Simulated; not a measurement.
# CsScCl3: results and run times by method

The system is a crystal of composition CsScCl3. A relaxation of cell and atoms at the r²SCAN level (10 atoms, 6×6×6 k mesh) took 2.5 min, on 1 thread of a virtual AMD Turin (Zen 5).

Starting cell: 10 atoms, space group P6_3/mmc, edges of 7.350, 7.350 and 6.045 Å, angles of 90°, 90° and 120°, 28.28 Å³ per atom. Relaxations of cell and atoms, run with an electronic-structure code. Settings: a 6×6×6 k mesh; no spin polarisation.
- PBE (plane waves to 420 eV with PAW): 2.7 min on 1 thread of an Arm Neoverse V1; relaxed volume 30.42 Å³/atom, no gap
- r²SCAN (plane waves to 500 eV with PAW): 2.5 min on 1 thread of a virtual AMD Turin (Zen 5); relaxed volume 28.87 Å³/atom, no gap

No ratio is drawn from the two times, since the runs differ in hardware and settings.

The r²SCAN run was launched with `dft run input.yaml --threads 1 --pin off --max-ram 3072MiB --backend cpu --events-out ev --progress --plain --runs-dir out`.

Times are wall-clock times, each measured once on a host shared with other jobs, which makes it rough. The times of the program are those of a development build of December 2026. Results belong to these settings; their convergence is not shown here.
